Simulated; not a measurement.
Timings for C6H7Cl3STi: PBE, MP2 and more

C6H7Cl3STi has 18 atoms, and is taken here as neutral and with spin multiplicity 1. A run at the MP2/def2-SVP level (222 basis functions) needed 9.5 s, on 4 threads of an Arm Neoverse V1, building on an earlier run.

Neighbour distances include: Ti–Cl 2.22 to 2.24 Å, Ti–C 2.35 to 2.39 Å, C–S 1.75 to 1.82 Å, C–C 1.42 to 1.44 Å. Single points, run with an electronic-structure code. Each run used 4 threads of an Arm Neoverse V1.

Method     Basis                       Energy (hartree)  Correlation energy (hartree)  HOMO–LUMO gap (eV)  Dipole (D)  Wall time  Notes
PBE-D4     def2-TZVP (421 functions)   −2860.26884       –                             2.02                –           15 s       no search from other starts; started from an earlier run
r²SCAN-D4  def2-TZVP (421 functions)   −2861.22996       –                             2.23                4.74        31 s       no search from other starts; started from an earlier run; also forces
HF         6-31G (147 functions)       −2855.58318       –                             9.99                –           3.8 s      no search from other starts
B3LYP-D4   6-31G (147 functions)       −2861.19247       –                             3.43                –           6.5 s      no search from other starts
HSE06      cc-pVTZ-DK (482 functions)  −2870.18995       –                             –                   –           40 s
PBE0-D4    def2-TZVP (421 functions)   −2860.43241       –                             3.89                –           36 s       no search from other starts; started from an earlier run
PBE-QIDH   def2-TZVP (421 functions)   −2859.90802       –                             –                   –           49 s       31 frozen orbitals; no search from other starts; started from an earlier run
MP2        def2-SVP (222 functions)    −2856.75072       −1.69658                      –                   –           9.5 s      31 frozen orbitals; no search from other starts; started from an earlier run

On like hardware and at like settings, B3LYP-D4/6-31G took about 1.7 times as long as HF/6-31G. No ratio to HF/6-31G is drawn for the other higher levels, since the runs differ in settings.

The MP2/def2-SVP run was launched with:
    dft run in.yaml --threads 4 --pin off --events-out ev --progress --plain --max-ram 6963MiB

Each time is the wall time of a single run on a host shared with other jobs, which makes it rough. The times of the program are those of a development build of December 2026. Unless noted, its times include a search for a lower state from other starts. The results hold for the settings shown, and need not be converged.
